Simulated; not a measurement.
# How long does CCSD(T) take for C3H12OSiSn?

C3H12OSiSn has 18 atoms, and is taken here as neutral and with spin multiplicity 1. A run at the CCSD(T)/def2-TZVPP level took 21 s, on one NVIDIA H100 GPU and 2 threads of an AMD EPYC 7R13 (Zen 3). Every run below took under five minutes.

Neighbour distances include: Sn–O 2.00 Å, Sn–C 2.14 to 2.15 Å, Si–O 1.64 Å, Si–H 1.50 Å. Single points, computed with an electronic-structure code. Settings: def2-TZVPP; core potential.

| Method | Energy (hartree) | Dipole (D) | Wall time | Hardware | Notes |
| --- | --- | --- | --- | --- | --- |
| LDA | −697.48624 | 2.95 | 21 s | 8 threads, AMD EPYC (Zen 3) | also forces |
| PBE-D4 | −700.30508 | 2.95 | 24 s | 8 threads, AMD EPYC (Zen 3) | also forces |
| B97M-V | −700.62043 | 3.07 | 47 s | 8 threads, AMD EPYC (Zen 3) | also forces |
| r²SCAN-D4 | −700.65560 | 3.00 | 33 s | 8 threads, AMD EPYC (Zen 3) | also forces |
| B3LYP-D4 | −700.84404 | 2.95 | 34 s | 8 threads, AMD EPYC (Zen 3) | also forces |
| PBE0-D4 | −700.37022 | 2.97 | 35 s | 8 threads, AMD EPYC (Zen 3) | also forces |
| ωB97M-V | −700.53432 | 2.98 | 72 s | 8 threads, AMD EPYC (Zen 3) | also forces |
| PBE-QIDH | −700.05876 | – | 62 s | 8 threads, AMD EPYC (Zen 3) |  |
| MP2 | −699.13481 | – | 47 s | 8 threads, AMD EPYC (Zen 3) |  |
| CCSD(T) | −699.23560 | – | 21 s | 1 × NVIDIA H100 + 2 threads, AMD EPYC 7R13 (Zen 3) |  |

No ratio to PBE-D4 is drawn for the higher levels, because of different hardware or settings or possibly different loads on the hosts.

The MP2 run was launched with `dft run input.yaml --threads 8 --pin off --max-ram 18432MiB --backend cpu --events-out ev --progress --plain --runs-dir out`.

Times are wall-clock times, each measured once on a shared host, where other jobs can slow it. Other jobs may have used the GPU too. The program was a development build of December 2026, and later builds may differ in speed. Unless noted, its times include a search for a lower state from other starts. The results hold for the settings shown, and need not be converged.
